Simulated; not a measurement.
How long does CCSD(T) take for C4H7Br?

C4H7Br (SMILES CC=C(C)Br) has 12 atoms, and is taken here as neutral and with spin multiplicity 1. A run at the CCSD(T)/def2-TZVPP level (270 basis functions) needed 6.3 min, on 4 threads of an Arm Neoverse V1. Every run below took under ten minutes.

Neighbour distances: C–Br 1.91 Å, C–C 1.33 to 1.49 Å, C–H 1.09 Å. Single points, computed with an electronic-structure code. Hardware for each run: 4 threads of an Arm Neoverse V1.

Method     Basis                       Energy (hartree)  Correlation energy (hartree)  HOMO–LUMO gap (eV)  Dipole (D)  Wall time  Notes
PBE-D4     def2-TZVPP (270 functions)  −2730.24177       –                             4.96                2.08        3.3 s      also forces
r²SCAN-D4  def2-TZVPP (270 functions)  −2730.72637       –                             5.38                2.21        6.5 s      also forces
B3LYP-D4   def2-TZVPP (270 functions)  −2730.88926       –                             6.63                2.13        6.5 s      also forces
PBE0-D4    def2-TZVPP (270 functions)  −2730.35327       –                             7.08                –           4.1 s
ωB97X-V    def2-TZVPP (270 functions)  −2730.55677       –                             11.57               –           10 s
B2PLYP     def2-TZVPP (270 functions)  −2730.30518       –                             –                   –           8.5 s      13 frozen orbitals
MP2        def2-QZVPP (527 functions)  −2729.37425       −1.31435                      –                   –           38 s       13 frozen orbitals
CCSD(T)    def2-TZVPP (270 functions)  −2729.03888       −1.03541                      –                   –           6.3 min    13 frozen orbitals

At the same numerical settings on the same kind of machine, r²SCAN-D4/def2-TZVPP took about 2.0 times as long as PBE-D4/def2-TZVPP, and B3LYP-D4/def2-TZVPP about 2.0 times. No ratio to PBE-D4/def2-TZVPP is drawn for the other higher levels, since the runs differ in settings.

The CCSD(T)/def2-TZVPP run was launched with:
    dft run in.yaml --threads 4 --pin off --events-out ev --progress --plain --max-ram 10444MiB

Times are wall-clock times, each measured once on a shared host, where other jobs can slow it. The times of the program are those of a development build of December 2026. Unless noted, its times include a search for a lower state from other starts. The results hold for the settings shown, and need not be converged.
